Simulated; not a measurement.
How long does r²SCAN take for SnBr?

The system is a crystal of composition SnBr. A run at the r²SCAN level (4 atoms, 12×12×4 k mesh) needed 27 s, on 1 thread of an Intel Xeon Platinum 8488C (Sapphire Rapids). Every run below took under five minutes.

Cell: 4 atoms, space group P-3m1, edges of 4.916, 4.916 and 8.995 Å, angles of 90°, 90° and 120°, 47.07 Å³ per atom. Single points with forces and stress, run with an electronic-structure code. Settings: a 12×12×4 k mesh; no spin polarisation. Each run used 1 thread of an Intel Xeon Platinum 8488C (Sapphire Rapids).

Method  Basis        Gap (eV)  Pressure (GPa)  Largest force (eV/Å)  Wall time  Notes
PBE     PAW, 420 eV  none      0.0             0.003                 84 s       also bands on a path, DOS, Bader charges, populations and fields on a grid
r²SCAN  PAW, 500 eV  none      −1.0            0.229                 27 s

No cost ratio is given, since the runs differ in settings.

The r²SCAN run was launched with:
    dft run input.yaml --threads 1 --pin off --max-ram 2560MiB --backend cpu --events-out ev --progress --plain --runs-dir out

Each time is the wall time of a single run on a host shared with other jobs, which makes it rough. The times of the program are those of a development build of December 2026. Results belong to these settings; their convergence is not shown here.
